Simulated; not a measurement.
# CH6AlNSe: results and run times by method

CH6AlNSe (SMILES [CH3][Al]([NH2])[SeH]) has 10 atoms, and is taken here as neutral and with spin multiplicity 1. A run at the CCSD(T)/def2-TZVPP level (236 basis functions) finished in 37 s, on 4 threads of an Intel Xeon 6975P-C (Granite Rapids). Every run below took under a minute.

Neighbour distances include: Al–Se 2.33 Å, Al–N 1.77 Å, Al–C 1.95 Å, Se–H 1.47 Å. Single points, computed with an electronic-structure code. Each one ran with 4 threads of an Intel Xeon 6975P-C (Granite Rapids).

| Method | Basis | Energy (hartree) | Correlation energy (hartree) | HOMO–LUMO gap (eV) | Dipole (D) | Wall time | Notes |
| --- | --- | --- | --- | --- | --- | --- | --- |
| LDA | def2-TZVPP (236 functions) | −2735.27188 | – | 4.86 | – | 0.95 s |  |
| revPBE-D4 | def2-TZVPP (236 functions) | −2740.33240 | – | 4.95 | – | 1.2 s |  |
| B97M-V | def2-TZVPP (236 functions) | −2740.09357 | – | 5.39 | – | 4.2 s |  |
| r²SCAN-D4 | def2-TZVPP (236 functions) | −2740.50699 | – | 5.67 | 1.86 | 2.6 s | also forces |
| HF | aug-cc-pVTZ (339 functions) | −2737.76692 | – | – | 1.93 | 4.8 s | no search from other starts; also forces |
| HSE06-D4 | def2-TZVPP (236 functions) | −2740.08127 | – | 6.11 | – | 2.2 s |  |
| LC-ωPBE | def2-TZVPP (236 functions) | −2740.13039 | – | 11.56 | – | 1.8 s |  |
| PBE0-D4 | def2-TZVPP (236 functions) | −2740.09026 | – | 6.87 | – | 2.2 s |  |
| B2PLYP | def2-TZVPP (236 functions) | −2740.02023 | – | – | – | 3.2 s | 16 frozen orbitals |
| MP2 | def2-QZVPP (453 functions) | −2738.86531 | −1.08409 | – | – | 14 s | 16 frozen orbitals |
| RPA@PBE | def2-TZVPP (236 functions) | −2738.88416 | −1.21101 | – | – | 3.3 s | 16 frozen orbitals |
| CCSD(T) | def2-TZVPP (236 functions) | −2738.53306 | −0.81117 | – | – | 37 s | 16 frozen orbitals |

At the same numerical settings on the same kind of machine, B2PLYP/def2-TZVPP took about 2.5 times as long as revPBE-D4/def2-TZVPP, RPA@PBE/def2-TZVPP about 2.6 times and CCSD(T)/def2-TZVPP about 29 times. No ratio to revPBE-D4/def2-TZVPP is drawn for r²SCAN-D4/def2-TZVPP or MP2/def2-QZVPP, since the runs differ in settings.

The CCSD(T)/def2-TZVPP run was launched with `dft run in.yaml --threads 4 --pin off --events-out ev --progress --plain --max-ram 10444MiB`.

Times are wall-clock times, each measured once on a host shared with other jobs, which makes it rough. The program was a development build of December 2026, and later builds may differ in speed. Unless noted, its times include a search for a lower state from other starts. The results hold for the settings shown, and need not be converged.
